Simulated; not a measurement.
# How long does r²SCAN take for Ba4NbBr?

The system is a crystal of composition Ba4NbBr. A run at the r²SCAN level (6 atoms, 8×4×4 k mesh) finished in 1.7 min, on 1 thread of an Intel Xeon Platinum 8259CL (Cascade Lake).

Cell: 6 atoms, space group P222, edges of 3.978, 7.945 and 8.862 Å, angles of 90°, 46.69 Å³ per atom. Single points with forces and stress, computed with an electronic-structure code. Settings: an 8×4×4 k mesh; no spin polarisation. Each run used 1 thread of an Intel Xeon Platinum 8259CL (Cascade Lake).

| Method | Basis | Gap (eV) | Pressure (GPa) | Largest force (eV/Å) | Wall time | Notes |
| --- | --- | --- | --- | --- | --- | --- |
| PBE | PAW, 420 eV | none | 0.0 | 0.004 | 5.4 min | also bands on a path, DOS, Bader charges, populations and fields on a grid |
| r²SCAN | PAW, 500 eV | none | −0.2 | 0.113 | 1.7 min |  |

No cost ratio is given, since the runs differ in settings.

The r²SCAN run was launched with `dft run input.yaml --threads 1 --pin off --max-ram 2560MiB --backend cpu --events-out ev --progress --plain --runs-dir out`.

Times are wall-clock times, each measured once on a shared host, where other jobs can slow it. The times of the program are those of a development build of December 2026. Results belong to these settings; their convergence is not shown here.
